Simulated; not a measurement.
# C5H9NO at 3 levels of theory: results, times and hardware

C5H9NO (SMILES C=CC=C(N)OC) has 16 atoms, and is taken here as neutral and with spin multiplicity 1. A run at the CCSD(T)/def2-SVP level (143 basis functions) took 90 s, on 2 threads of an Intel Xeon at 2.5 GHz (Skylake/Cascade Lake).

Neighbour distances include: C–O 1.36 to 1.42 Å, C–N 1.39 Å, C–C 1.36 to 1.45 Å, N–H 1.02 Å. Single points, run with an electronic-structure code. Each run used 2 threads of an Intel Xeon at 2.5 GHz (Skylake/Cascade Lake).
- MP2 (def2-TZVPP, 343 functions; 7 frozen orbitals): 39 s; energy −325.23545 hartree, correlation energy −1.26844 hartree
- CCSD(T) (def2-SVP, 143 functions; 7 frozen orbitals): 90 s; energy −324.72595 hartree, correlation energy −1.12751 hartree

No ratio is drawn from the two times, since the runs differ in settings.

Another geometry was used too. Neighbour distances include: C–O 1.37 to 1.41 Å, C–N 1.38 Å, C–C 1.33 to 1.44 Å, N–H 1.01 Å. Single point, computed with an electronic-structure code. Settings: def2-SVP (143 functions); no search from other starts. r²SCAN-D4 took 5.4 s on 2 threads of an Intel Xeon at 2.5 GHz (Skylake/Cascade Lake). Result: energy −325.45029 hartree, HOMO–LUMO gap 3.95 eV.

The CCSD(T)/def2-SVP run was launched with `dft run input.yaml --threads 2 --pin off --max-ram 5220MiB --events-out events.jsonl --progress --plain --runs-dir runs`.

Times are wall-clock times, each measured once on a host shared with other jobs, which makes it rough. The times of the program are those of a development build of December 2026. Unless noted, its times include a search for a lower state from other starts. The results hold for the settings shown, and need not be converged.
